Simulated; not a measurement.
# Sn21SbH30: results and run times by method

Sn21SbH30 has 52 atoms, and is taken here with a charge of −1 and with spin multiplicity 1. A run at the PBE0-D4/def2-TZVP level (1280 basis functions) took 11 s, on one NVIDIA H100 GPU and 11 threads of an AMD EPYC 7R13 (Zen 3). Every run below took under a minute.

Neighbour distances: Sn–Sb 2.84 to 3.17 Å, Sn–Sn 2.81 to 2.85 Å, Sb–H 1.78 Å, Sn–H 1.74 to 1.75 Å. Single points, computed with an electronic-structure code. Settings: def2-TZVP (1280 functions); no search from other starts; density fitting; core potential. Each run used one NVIDIA H100 GPU and 11 threads of an AMD EPYC 7R13 (Zen 3).
- PBE-D4 (started from an earlier run): 7.5 s; energy −4759.20095 hartree, HOMO–LUMO gap 0.69 eV
- BHLYP-D4 (started from an earlier run): 12 s; energy −4757.79824 hartree, HOMO–LUMO gap 3.08 eV
- PBE0-D4: 11 s; energy −4759.44010 hartree, HOMO–LUMO gap 1.87 eV

No ratio to PBE-D4 is drawn for BHLYP-D4 or PBE0-D4, because of different settings or a start from an earlier run.

The PBE0-D4 run was launched with `dft run in.yaml --threads 11 --pin off --events-out ev --progress --plain --max-ram 120832MiB --backend cuda --devices 0, --max-vram 75GiB`.

Times are wall-clock times, each measured once on a host shared with other jobs, which makes it rough. The times of the program are those of a development build of December 2026. The results hold for the settings shown, and need not be converged.
